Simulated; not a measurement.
B2HOCl at 2 levels of theory: results, times and hardware

B2HOCl has 5 atoms, and is taken here as neutral and with spin multiplicity 1. A geometry optimisation at the PBE0-D4/def2-TZVP level (136 basis functions) finished in 6.7 min, on 2 threads of an AMD EPYC. Every run below took under ten minutes.

Neighbour distances at the start: B–Cl 1.76 Å, B–O 1.38 Å, B–B 1.77 Å, Cl–H 1.61 Å. Geometry optimisation, computed with an electronic-structure code. Settings: def2-TZVP (136 functions). PBE0-D4 took 6.7 min on 2 threads of an AMD EPYC. Result: energy −585.39135 hartree, dipole 2.67 D.

Neighbour distances at the start: B–Cl 1.72 Å, B–O 1.38 to 1.39 Å, B–B 1.56 Å, Cl–H 1.33 Å. Geometry optimisation, run with an electronic-structure code. Settings: def2-SVP (65 functions). PBE-D4 took 29 s on 2 threads of an AMD EPYC. Result: energy −585.00889 hartree, dipole 3.33 D.

The PBE0-D4/def2-TZVP run was launched with:
    dft run in.yaml --threads 2 --pin off --events-out ev --progress --plain --max-ram 4352MiB

Each time is the wall time of a single run on a host shared with other jobs, which makes it rough. The times of the program are those of a development build of December 2026. Unless noted, its times include a search for a lower state from other starts. Results belong to these settings; their convergence is not shown here.
